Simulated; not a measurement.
Timings for CH3FInS: r²SCAN, CCSD(T) and more

CH3FInS (SMILES C[S][In][F]) has 7 atoms, and is taken here as neutral and with spin multiplicity 2. A run at the CCSD(T)/def2-SVP level (87 basis functions) needed 17 s, on 2 threads of an Intel Xeon Platinum 8375C (Ice Lake). Every run below took under a minute.

Neighbour distances: In–S 2.52 Å, In–F 2.01 Å, C–S 1.84 Å, C–H 1.10 Å. Single points, computed with an electronic-structure code. Settings: unrestricted; core potential. Hardware for each run: 2 threads of an Intel Xeon Platinum 8375C (Ice Lake).

Method   Basis                       Energy (hartree)  Correlation energy (hartree)  Dipole (D)  Wall time  Notes
PBE0     def2-TZVPD (206 functions)  −727.91493        –                             1.73        15 s       also forces
MP2      def2-TZVPP (196 functions)  −726.77898        −0.86543                      –           11 s       11 frozen orbitals
CCSD(T)  def2-SVP (87 functions)     −726.17584        −0.58027                      –           17 s       11 frozen orbitals

No ratio to PBE0/def2-TZVPD is drawn for MP2/def2-TZVPP or CCSD(T)/def2-SVP, since the runs differ in settings.

Another geometry was used too. Neighbour distances: In–S 2.84 Å, In–F 2.08 Å, C–S 1.80 Å, C–H 1.09 Å. Single point, run with an electronic-structure code. Settings: def2-SVP (87 functions); unrestricted; no search from other starts; core potential. r²SCAN-D4 took 3.0 s on 2 threads of an Intel Xeon Platinum 8375C (Ice Lake). Result: energy −727.84799 hartree.

The CCSD(T)/def2-SVP run was launched with:
    dft run input.yaml --threads 2 --pin off --max-ram 4350MiB --events-out events.jsonl --progress --plain --runs-dir runs

Times are wall-clock times, each measured once on a host shared with other jobs, which makes it rough. The program was a development build of December 2026, and later builds may differ in speed. Unless noted, its times include a search for a lower state from other starts. The results hold for the settings shown, and need not be converged.
